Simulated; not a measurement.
# Ga2H6O2: results and run times by method

Ga2H6O2 has 10 atoms, and is taken here as neutral and with spin multiplicity 1. A run at the r²SCAN-D4/def2-SVP level (122 basis functions) took 2.6 s, on 2 threads of an Arm Neoverse V1. Every run below took under ten seconds.

Neighbour distances: Ga–Ga 2.68 Å, Ga–O 1.74 Å, Ga–H 1.56 to 1.57 Å, O–H 0.95 to 0.96 Å. No bond of normal length joins Ga2H4O and H2O, which come within 2.43 Å. Single points, computed with an electronic-structure code. Hardware for each run: 2 threads of an Arm Neoverse V1.
- r²SCAN-D4 (def2-SVP, 122 functions; no search from other starts): 2.6 s; energy −4003.06791 hartree, HOMO–LUMO gap 4.88 eV
- HF (STO-3G, 52 functions): 0.45 s; energy −3952.86379 hartree

No ratio is drawn from the two times, since the runs differ in settings.

The r²SCAN-D4/def2-SVP run was launched with `dft run input.yaml --threads 2 --pin off --max-ram 5220MiB --events-out events.jsonl --progress --plain --runs-dir runs`.

Times are wall-clock times, each measured once on a host shared with other jobs, which makes it rough. The program was a development build of December 2026, and later builds may differ in speed. Unless noted, its times include a search for a lower state from other starts. The results hold for the settings shown, and need not be converged.
